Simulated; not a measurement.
# C2H8BClO at 2 levels of theory: results, times and hardware

C2H8BClO has 13 atoms, and is taken here as neutral and with spin multiplicity 1. A run at the r²SCAN-D4/def2-SVP level (114 basis functions) needed 2.2 s, on 2 threads of an Arm Neoverse V1. Every run below took under ten seconds.

Neighbour distances include: B–Cl 1.69 Å, C–O 1.41 Å, C–C 1.54 Å, B–C 1.59 Å. No bond of normal length joins C2H6BClO, H and H, which come within 0.78 Å. Single points, computed with an electronic-structure code. Each run used 2 threads of an Arm Neoverse V1.
- r²SCAN-D4 (def2-SVP, 114 functions; no search from other starts): 2.2 s; energy −640.87464 hartree, HOMO–LUMO gap 4.82 eV
- HF (STO-3G, 37 functions): 0.69 s; energy −632.23935 hartree

No ratio is drawn from the two times, since the runs differ in settings.

The r²SCAN-D4/def2-SVP run was launched with `dft run input.yaml --threads 2 --pin off --max-ram 5220MiB --events-out events.jsonl --progress --plain --runs-dir runs`.

Each time is the wall time of a single run on a host shared with other jobs, which makes it rough. The times of the program are those of a development build of December 2026. Unless noted, its times include a search for a lower state from other starts. The results hold for the settings shown, and need not be converged.
